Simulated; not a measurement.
# CH3F3SSi: results and run times by method

CH3F3SSi (SMILES FC(F)(F)S[SiH3]) has 9 atoms, and is taken here as neutral and with spin multiplicity 1. A run at the CCSD(T)/def2-TZVPP level (250 basis functions) finished in 2.0 min, on 4 threads of an Intel Xeon at 2.6 GHz. Every run below took under five minutes.

Neighbour distances: Si–S 2.15 Å, C–S 1.81 Å, C–F 1.33 to 1.34 Å, Si–H 1.48 Å. Single points, run with an electronic-structure code. Each one ran with 4 threads of an Intel Xeon at 2.6 GHz.

| Method | Basis | Energy (hartree) | Correlation energy (hartree) | HOMO–LUMO gap (eV) | Dipole (D) | Wall time | Notes |
| --- | --- | --- | --- | --- | --- | --- | --- |
| LDA | def2-TZVPP (250 functions) | −1022.53733 | – | 5.30 | – | 1.2 s |  |
| BLYP-D4 | def2-TZVPP (250 functions) | −1027.28693 | – | 5.39 | – | 1.7 s |  |
| B97M-V | def2-TZVPP (250 functions) | −1027.03247 | – | 6.04 | – | 6.0 s |  |
| r²SCAN-D4 | def2-TZVPP (250 functions) | −1027.12386 | – | 5.96 | 1.72 | 3.7 s | also forces |
| BHLYP-D4 | def2-TZVPP (250 functions) | −1027.18899 | – | 9.78 | – | 2.8 s |  |
| HSE06-D4 | def2-TZVPP (250 functions) | −1026.70509 | – | 6.86 | – | 3.0 s |  |
| PBE0-D4 | def2-TZVPP (250 functions) | −1026.73322 | – | 7.64 | – | 2.8 s |  |
| B2PLYP | def2-TZVPP (250 functions) | −1026.87512 | – | – | – | 4.6 s | 14 frozen orbitals |
| MP2 | def2-QZVPP (458 functions) | −1025.92923 | −1.30830 | – | – | 18 s | 14 frozen orbitals |
| RPA@PBE | def2-TZVPP (250 functions) | −1026.38806 | −1.88877 | – | – | 4.2 s | 14 frozen orbitals |
| CCSD(T) | def2-TZVPP (250 functions) | −1025.86562 | −1.27942 | – | – | 2.0 min | 14 frozen orbitals |

On like hardware and at like settings, B2PLYP/def2-TZVPP took about 3.8 times as long as LDA/def2-TZVPP, RPA@PBE/def2-TZVPP about 3.5 times and CCSD(T)/def2-TZVPP about 98 times. No ratio to LDA/def2-TZVPP is drawn for r²SCAN-D4/def2-TZVPP or MP2/def2-QZVPP, since the runs differ in settings.

The CCSD(T)/def2-TZVPP run was launched with `dft run in.yaml --threads 4 --pin off --events-out ev --progress --plain --max-ram 10444MiB`.

Times are wall-clock times, each measured once on a shared host, where other jobs can slow it. The program was a development build of December 2026, and later builds may differ in speed. Unless noted, its times include a search for a lower state from other starts. The results hold for the settings shown, and need not be converged.
